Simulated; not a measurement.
GeSiH2O: results and run times by method

GeSiH2O (SMILES [O+]1=[Si-][GeH2]1) has 5 atoms, and is taken here as neutral and with spin multiplicity 1. A run at the CCSD(T)/def2-TZVPP level (149 basis functions) finished in 23 s, on 2 threads of an Arm Neoverse V1.

Neighbour distances: Ge–Si 2.39 Å, Ge–O 1.89 Å, Si–O 1.65 Å, Ge–H 1.77 Å. Single points, run with an electronic-structure code. Each one ran with 2 threads of an Arm Neoverse V1.

Method   Basis                       Energy (hartree)  Correlation energy (hartree)  HOMO–LUMO gap (eV)  Dipole (D)  Wall time  Notes
PBE0     def2-TZVPD (155 functions)  −2442.49617       –                             5.21                1.47        3.3 s      also forces
CCSD(T)  def2-TZVPP (149 functions)  −2440.98298       −0.63438                      –                   –           23 s       15 frozen orbitals

No cost ratio is given, since the runs differ in settings.

Another geometry was used too. Neighbour distances: Ge–Si 2.79 Å, Ge–O 2.30 Å, Si–O 1.52 Å, Ge–H 1.69 Å. Single point, computed with an electronic-structure code. Settings: def2-SVP (74 functions); no search from other starts. r²SCAN-D4 took 1.2 s on 2 threads of an Arm Neoverse V1. Result: energy −2442.40856 hartree.

The CCSD(T)/def2-TZVPP run was launched with:
    dft run input.yaml --threads 2 --pin off --max-ram 4350MiB --events-out events.jsonl --progress --plain --runs-dir runs

Each time is the wall time of a single run on a host shared with other jobs, which makes it rough. The program was a development build of December 2026, and later builds may differ in speed. Unless noted, its times include a search for a lower state from other starts. The results hold for the settings shown, and need not be converged.
